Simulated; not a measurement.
B5H4I: results and run times by method

B5H4I has 10 atoms, and is taken here with a charge of −2 and with spin multiplicity 1. A run at the CCSD(T)/def2-SVPD level (167 basis functions) needed 41 s, on 4 threads of an Arm Neoverse V2, building on an earlier run. Every run below took under a minute.

Neighbour distances: B–I 2.23 Å, B–B 1.66 to 1.85 Å, B–H 1.22 to 1.23 Å. Single points, run with an electronic-structure code. Settings: no search from other starts; core potential; started from an earlier run. Hardware for each run: 4 threads of an Arm Neoverse V2.

Method      Basis                       Energy (hartree)  Correlation energy (hartree)  HOMO–LUMO gap (eV)  Wall time  Notes
PBE-D4      def2-TZVPD (280 functions)  −424.15555        –                             0.32                4.1 s      also forces
revPBE-D4   def2-TZVPD (280 functions)  −424.40443        –                             0.17                4.2 s
r²SCAN-D4   def2-TZVPD (280 functions)  −424.39785        –                             0.75                6.5 s
PBE0-D4     def2-TZVPD (280 functions)  −424.20886        –                             1.47                4.9 s
r²SCANh-D4  def2-TZVPD (280 functions)  −424.38547        –                             1.15                7.5 s
PBE-QIDH    def2-TZVPD (280 functions)  −424.01819        –                             –                   9.0 s      9 frozen orbitals
MP2         def2-TZVPD (280 functions)  −423.38716        −1.08890                      –                   4.7 s      9 frozen orbitals
CCSD(T)     def2-SVPD (167 functions)   −422.88242        −0.71439                      –                   41 s       9 frozen orbitals

No ratio to PBE-D4/def2-TZVPD is drawn for the higher levels, since the runs differ in settings. The highest filled level lies above zero in at least one run, where the extra charge is then held only by the finite basis.

The CCSD(T)/def2-SVPD run was launched with:
    dft run in.yaml --threads 4 --pin off --events-out ev --progress --plain --max-ram 4787MiB

Each time is the wall time of a single run on a shared host, where other jobs can slow it. The program was a development build of December 2026, and later builds may differ in speed. Results belong to these settings; their convergence is not shown here.
